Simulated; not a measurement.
# The cost of calculations on Zn2S2

Zn2S2 has 4 atoms, and is taken here with a charge of −1 and with spin multiplicity 2. A run at the CCSD(T)/def2-SVPD level (122 basis functions) needed 51 s, on 4 threads of an Arm Neoverse N1, building on an earlier run.

Neighbour distances: S–S 2.01 Å. No bond of normal length joins Zn, Zn and S2, which come within 2.90 Å. Single points, run with an electronic-structure code. Settings: unrestricted; no search from other starts; started from an earlier run. Each one ran with 4 threads of an Arm Neoverse N1.
- PBE-D4 (def2-TZVPD, 194 functions; also forces): 8.0 s; energy −4354.42447 hartree
- r²SCAN-D4 (def2-TZVPD, 194 functions): 18 s; energy −4355.19233 hartree
- HF (def2-TZVPD, 194 functions): 10 s; energy −4350.74218 hartree
- CAM-B3LYP-D4 (def2-TZVPD, 194 functions): 24 s; energy −4355.52518 hartree
- PBE0-D4 (def2-TZVPD, 194 functions): 21 s; energy −4354.50805 hartree
- CCSD(T) (def2-SVPD, 122 functions; 28 frozen orbitals): 51 s; energy −4350.88782 hartree, correlation energy −0.89612 hartree

No ratio to PBE-D4/def2-TZVPD is drawn for the higher levels, since the runs differ in settings.

The CCSD(T)/def2-SVPD run was launched with `dft run in.yaml --threads 4 --pin off --events-out ev --progress --plain --max-ram 4787MiB`.

Times are wall-clock times, each measured once on a host shared with other jobs, which makes it rough. The times of the program are those of a development build of December 2026. The results hold for the settings shown, and need not be converged.
